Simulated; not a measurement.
The cost of calculations on GaC63

The system is a supercell of composition GaC63. A run at the HSE06 level (64 atoms, 1×1×1 shifted k mesh) needed 20 s, on one NVIDIA H100 GPU and 2 threads of an AMD EPYC 7R13 (Zen 3).

Cell: 64 atoms, edges of 7.108 Å, angles of 90°, 5.61 Å³ per atom. Single points with forces, populations and analysis of states, computed with an electronic-structure code. Settings: a 1×1×1 shifted k mesh; spin-polarised; symmetry off. Each run used one NVIDIA H100 GPU and 2 threads of an AMD EPYC 7R13 (Zen 3).

Method  Basis        Gap (eV)  Largest force (eV/Å)  Net moment (μB)  Wall time
r²SCAN  PAW, 500 eV  0.35      0.359                 1.00             5.6 s
HSE06   PAW, 420 eV  –         0.540                 –                20 s

No ratio is drawn from the two times, since the runs differ in settings. At one k point in this cell, the results of HSE06 may be off.

The HSE06 run was launched with:
    dft run in.yaml --threads 2 --pin off --max-ram 19000MiB --runs-dir r --events-out ev --progress --plain --backend cuda --devices 0, --max-vram 18GiB

Each time is the wall time of a single run on a host shared with other jobs, which makes it rough. Other jobs may have used the GPU too. The program was a development build of December 2026, and later builds may differ in speed. With spin, its times can include a search for a lower state. Gaps lie between the cell's highest filled and lowest empty level on the k mesh. The 1×1×1 mesh is coarse, and a denser one would cost more. Results belong to these settings; their convergence is not shown here.
